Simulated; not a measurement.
# Timings for CHGeLiZn: HF and r²SCAN

CHGeLiZn has 5 atoms, and is taken here as neutral and with spin multiplicity 1. A run at the r²SCAN-D4/def2-SVP level (91 basis functions) took 8.5 s, on 1 thread of an Intel Xeon at 2.5 GHz (Skylake/Cascade Lake). Every run below took under a minute.

Neighbour distances include: Ge–C 1.77 Å, Zn–C 1.94 Å, Li–Zn 2.85 Å, Li–C 1.85 Å. Single points, run with an electronic-structure code. Each one ran with 1 thread of an Intel Xeon at 2.5 GHz (Skylake/Cascade Lake).
- r²SCAN-D4 (def2-SVP, 91 functions; no search from other starts): 8.5 s; energy −3901.97140 hartree
- HF (STO-3G, 47 functions): 9.9 s; energy −3854.19263 hartree

No ratio is drawn from the two times, since the runs differ in settings. A busy host probably lengthened the runs of r²SCAN-D4/def2-SVP and HF/STO-3G.

The r²SCAN-D4/def2-SVP run was launched with `dft run input.yaml --threads 1 --pin off --max-ram 2610MiB --events-out events.jsonl --progress --plain --runs-dir runs`.

Each time is the wall time of a single run on a host shared with other jobs, which makes it rough. The program was a development build of December 2026, and later builds may differ in speed. Unless noted, its times include a search for a lower state from other starts. Results belong to these settings; their convergence is not shown here.
